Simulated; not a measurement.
# What BHLYP and PBE0 cost for AlN3H8O

AlN3H8O has 13 atoms, and is taken here as neutral and with spin multiplicity 1. A geometry optimisation at the PBE0-D4/def2-SVP level (114 basis functions) finished in 27 s, on 4 threads of an Arm Neoverse V2. Every run below took under a minute.

Neighbour distances at the start: Al–N 1.77 to 1.88 Å, O–H 0.96 to 0.99 Å, N–H 1.01 to 1.02 Å. No bond of normal length joins AlN3H6 and H2O, which come within 2.25 Å. Geometry optimisation, computed with an electronic-structure code. Settings: def2-SVP (114 functions). PBE0-D4 took 27 s on 4 threads of an Arm Neoverse V2. Result: energy −486.21180 hartree, dipole 1.43 D.

Neighbour distances at the start: Al–N 1.76 to 1.87 Å, O–H 0.96 to 0.98 Å, N–H 1.01 Å. No bond of normal length joins AlN3H6 and H2O, which come within 2.25 Å. Geometry optimisation, run with an electronic-structure code. Settings: def2-SVP (114 functions). BHLYP took 36 s on 4 threads of an Arm Neoverse V1. Result: energy −486.45343 hartree, dipole 1.69 D.

The PBE0-D4 run was launched with `dft run input.yaml --threads 4 --pin off --max-ram 5120MiB --backend cpu --events-out ev --progress --plain --runs-dir out`.

Times are wall-clock times, each measured once on a host shared with other jobs, which makes it rough. The program was a development build of December 2026, and later builds may differ in speed. Unless noted, its times include a search for a lower state from other starts. Results belong to these settings; their convergence is not shown here.
